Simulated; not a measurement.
# Al32SnP31: results and run times by method

The system is a supercell of composition Al32SnP31 with a charge of −1 per cell. A run at the HSE06 level (64 atoms, 1×1×1 shifted k mesh) needed 12 s, on one NVIDIA GB200 GPU and 8 threads of an Arm Neoverse V2. Every run below took under a minute.

Cell: 64 atoms, edges of 10.940 Å, angles of 90°, 20.46 Å³ per atom. Single points with forces, populations and analysis of states, run with an electronic-structure code. Settings: plane waves to 420 eV with PAW; a 1×1×1 shifted k mesh; no spin polarisation; symmetry off.

| Method | Gap (eV) | Largest force (eV/Å) | Wall time | Hardware |
| --- | --- | --- | --- | --- |
| LDA | 1.31 | 0.069 | 3.6 s | 1 × NVIDIA H100 + 2 threads, AMD EPYC 7R13 (Zen 3) |
| PBE | 1.40 | 0.033 | 4.4 s | 1 × NVIDIA H100 + 2 threads, AMD EPYC 7R13 (Zen 3) |
| HSE06 | 2.04 | 0.034 | 12 s | 1 × NVIDIA GB200 + 8 threads, Arm Neoverse V2 |
| PBE0 | 2.73 | 0.037 | 28 s | 1 × NVIDIA H100 + 2 threads, AMD EPYC 7R13 (Zen 3) |

No ratio to PBE is drawn for HSE06 or PBE0, because of different hardware or a GPU on a shared host. The gap is 0.64 eV wider with HSE06 than with PBE.

The HSE06 run was launched with `dft run in.yaml --threads 8 --pin off --max-ram 118750MiB --runs-dir r --events-out ev --progress --plain --backend cuda --devices 0, --max-vram 170GiB`.

Each time is the wall time of a single run on a host shared with other jobs, which makes it rough. Other jobs may have used the GPU too. The times of the program are those of a development build of December 2026. Gaps lie between the cell's highest filled and lowest empty level on the k mesh. The results hold for the settings shown, and need not be converged.
